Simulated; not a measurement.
# The cost of calculations on C5H8OSi

C5H8OSi (SMILES C[Si]1(O)C=CC=C1) has 15 atoms, and is taken here as neutral and with spin multiplicity 1. A run at the CCSD(T)/def2-SVP level (142 basis functions) finished in 35 s, on 2 threads of an Intel Xeon at 2.7 GHz.

Neighbour distances include: Si–O 1.68 Å, Si–C 1.86 to 1.88 Å, C–C 1.35 to 1.49 Å, O–H 0.96 Å. Single points, computed with an electronic-structure code. Each run used 2 threads of an Intel Xeon at 2.7 GHz.

| Method | Basis | Energy (hartree) | Correlation energy (hartree) | Wall time | Notes |
| --- | --- | --- | --- | --- | --- |
| MP2 | def2-TZVPP (340 functions) | −559.10766 | −1.16271 | 18 s | 11 frozen orbitals |
| CCSD(T) | def2-SVP (142 functions) | −558.56407 | −1.03729 | 35 s | 11 frozen orbitals |

No cost ratio is given, since the runs differ in settings.

Another geometry was used too. Neighbour distances include: Si–O 1.64 Å, Si–C 1.89 to 1.90 Å, C–C 1.34 to 1.46 Å, O–H 0.95 Å. Single point, run with an electronic-structure code. Settings: def2-SVP (142 functions); no search from other starts. r²SCAN-D4 took 3.3 s on 2 threads of an Intel Xeon at 2.7 GHz. Result: energy −559.60907 hartree, HOMO–LUMO gap 3.38 eV.

The CCSD(T)/def2-SVP run was launched with `dft run input.yaml --threads 2 --pin off --max-ram 5220MiB --events-out events.jsonl --progress --plain --runs-dir runs`.

Times are wall-clock times, each measured once on a host shared with other jobs, which makes it rough. The program was a development build of December 2026, and later builds may differ in speed. Unless noted, its times include a search for a lower state from other starts. The results hold for the settings shown, and need not be converged.
